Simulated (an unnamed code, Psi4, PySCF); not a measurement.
Timings for Si2H4: PBE, SC-NEVPT2 and more

Si2H4 (SMILES [SiH][SiH3]) has 6 atoms, and is taken here as neutral and with spin multiplicity 3, which need not be its ground state. A run at the SC-NEVPT2(10,10)/cc-pVDZ level (56 basis functions) took 16 s in the unnamed code, on 1 thread of an Arm Neoverse V2. Every run below took under five minutes.

Neighbour distances: Si–Si 2.25 Å, Si–H 1.47 Å. Single points, run with the unnamed code. Settings: STO-3G (22 functions); unrestricted. Each run used 1 thread of an AMD EPYC 9R14 (Zen 4).

Method     Energy (hartree)  Correlation energy (hartree)  Wall time  Notes
PBE        −574.20156        –                             1.4 s
revPBE     −574.41294        –                             1.4 s
r²SCAN     −574.49285        –                             3.6 s
HF         −573.43574        –                             0.14 s
CAM-B3LYP  −574.49090        –                             1.6 s
HSE06      −574.28619        –                             1.8 s
PBE0       −574.29944        –                             1.5 s
B2PLYP     −574.24247        –                             1.6 s      10 frozen orbitals
MP2        −573.49405        −0.05830                      0.14 s     10 frozen orbitals
RPA@PBE    −573.56836        −0.14833                      1.7 s      10 frozen orbitals
CCSD(T)    −573.52433        −0.08858                      0.22 s     10 frozen orbitals
CCSDT      −573.52465        −0.08891                      0.59 s     10 frozen orbitals
CCSDT(Q)   −573.52467        −0.08893                      0.89 s     10 frozen orbitals
CCSDTQ     −573.52469        −0.08894                      24 s       10 frozen orbitals
full CI    −573.52468        –                             2.3 s      10 frozen orbitals

No ratio to PBE is drawn for the higher levels, because of different settings or searches for a lower state. CCSDTQ lies 0.36 millihartree below CCSD(T).

The geometry is the same as above. Single points, computed with PySCF 2.14.0. Settings: STO-6G (22 functions); unrestricted. Each one ran with 1 thread of an Arm Neoverse V1.

Method   Energy (hartree)  Correlation energy (hartree)  Dipole (D)  Notes
PBE      −578.81576        –                             0.58
r²SCAN   −579.11216        –                             0.70
B3LYP    −579.16016        –                             0.63
B2PLYP   −578.84446        –                             –           10 frozen orbitals
MP2      −578.07395        −0.05847                      –           10 frozen orbitals
CISD     −578.09946        −0.08398                      –           10 frozen orbitals
CCSD(T)  −578.10425        −0.08877                      –           10 frozen orbitals
CCSDT    −578.10457        −0.08909                      –           10 frozen orbitals

CCSDT lies 0.32 millihartree below CCSD(T).

The geometry is the same as above. Single points, run with Psi4 1.11. Settings: unrestricted.

Method  Basis                        Energy (hartree)  Correlation energy (hartree)  Dipole (D)  Hardware                                               Notes
PBE     def2-TZVP (98 functions)     −580.99392        –                             0.12        1 thread, Intel Xeon Platinum 8375C (Ice Lake)         also forces
TPSS    def2-TZVP (98 functions)     −581.35879        –                             0.16        1 thread, Intel Xeon Platinum 8375C (Ice Lake)         also forces
B3LYP   6-31G* (44 functions)        −581.28695        –                             0.21        1 thread, Intel Xeon Platinum 8488C (Sapphire Rapids)  also forces
MP2     cc-pVDZ-F12 (114 functions)  −580.62314        −0.47847                      –           1 thread, Intel Xeon Platinum 8488C (Sapphire Rapids)  no frozen orbitals

Another geometry was used too. Neighbour distances: Si–Si 2.39 Å, Si–H 1.49 to 1.52 Å. Single points, computed with the unnamed code. Settings: cc-pVDZ (56 functions). Each one ran with 1 thread of an Arm Neoverse V2.

Method            Energy (hartree)  Wall time  Notes
PBE               −580.95873        1.9 s      unrestricted
SC-NEVPT2(10,10)  −580.27416        16 s       frozen core; restricted open-shell

No ratio is drawn from the two times, since the runs differ in settings.

The SC-NEVPT2(10,10)/cc-pVDZ run was launched with:
    dft run in.yaml --threads 1 --pin off --events-out ev --progress --plain --max-ram 2393MiB

Each time is the wall time of a single run on a host shared with other jobs, which makes it rough. The times of the unnamed code are those of a development build of December 2026. Unless noted, its times include a search for a lower state from other starts. Results belong to these settings; their convergence is not shown here.
